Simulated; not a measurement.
InGeH5OF: results and run times by method

InGeH5OF (SMILES [OH2+][GeH2][InH][F]) has 9 atoms, and is taken here with a charge of +1 and with spin multiplicity 1. A run at the r²SCAN-D4/def2-SVP level (111 basis functions) took 4.5 s, on 2 threads of an AMD EPYC 7R43 (Zen 3).

Neighbour distances include: In–Ge 2.73 Å, In–F 2.02 Å, Ge–O 2.07 Å, In–H 1.73 Å. Single points, run with an electronic-structure code. Each one ran with 2 threads of an AMD EPYC 7R43 (Zen 3).

Method     Basis                     Energy (hartree)  HOMO–LUMO gap (eV)  Wall time  Notes
r²SCAN-D4  def2-SVP (111 functions)  −2444.57028       4.81                4.5 s      no search from other starts; core potential
HF         STO-3G (60 functions)     −7909.30668       –                   1.3 s

No ratio is drawn from the two times, since the runs differ in settings.

The r²SCAN-D4/def2-SVP run was launched with:
    dft run input.yaml --threads 2 --pin off --max-ram 4350MiB --events-out events.jsonl --progress --plain --runs-dir runs

Each time is the wall time of a single run on a shared host, where other jobs can slow it. The times of the program are those of a development build of December 2026. Unless noted, its times include a search for a lower state from other starts. Results belong to these settings; their convergence is not shown here.
